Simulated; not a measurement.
# What PBE and CCSD(T) cost for C2H7NOS2W

C2H7NOS2W has 14 atoms, and is taken here with a charge of +1 and with spin multiplicity 2. A run at the CCSD(T)/def2-TZVPP level (362 basis functions) needed 6.3 min, on one NVIDIA H100 GPU and 2 threads of an AMD EPYC 7R13 (Zen 3). Every run below took under ten minutes.

Neighbour distances include: W–S 2.13 Å, W–O 1.89 Å, W–N 1.92 Å, W–C 2.95 Å. Single points, run with an electronic-structure code. Settings: unrestricted; core potential. Each run used one NVIDIA H100 GPU and 2 threads of an AMD EPYC 7R13 (Zen 3).

| Method | Basis | Energy (hartree) | Correlation energy (hartree) | Wall time | Notes |
| --- | --- | --- | --- | --- | --- |
| PBE-D4 | def2-TZVPP (362 functions) | −1073.34968 | – | 22 s |  |
| r²SCAN-D4 | def2-TZVPP (362 functions) | −1073.75078 | – | 33 s |  |
| B3LYP-D4 | def2-TZVPP (362 functions) | −1073.94738 | – | 23 s |  |
| PBE0-D4 | def2-TZVPP (362 functions) | −1073.34255 | – | 19 s |  |
| ωB97M-V | def2-TZVPP (362 functions) | −1073.61915 | – | 38 s |  |
| B2PLYP | def2-TZVPP (362 functions) | −1073.33330 | – | 36 s | 14 frozen orbitals |
| MP2 | def2-QZVPP (659 functions) | −1072.32157 | −1.75355 | 39 s | 14 frozen orbitals |
| CCSD(T) | def2-TZVPP (362 functions) | −1072.25431 | −1.72004 | 6.3 min | 14 frozen orbitals |

No ratio to PBE-D4/def2-TZVPP is drawn for the higher levels, because of different settings or searches for a lower state. ⟨S²⟩ of the unrestricted determinant reaches 1.09, against 0.75 for a pure spin state.

The CCSD(T)/def2-TZVPP run was launched with `dft run in.yaml --threads 2 --pin off --events-out ev --progress --plain --max-ram 22528MiB --backend cuda --devices 0, --max-vram 18GiB`.

Each time is the wall time of a single run on a host shared with other jobs, which makes it rough. Other jobs may have used the GPU too. The times of the program are those of a development build of December 2026. Unless noted, its times include a search for a lower state from other starts. The results hold for the settings shown, and need not be converged.
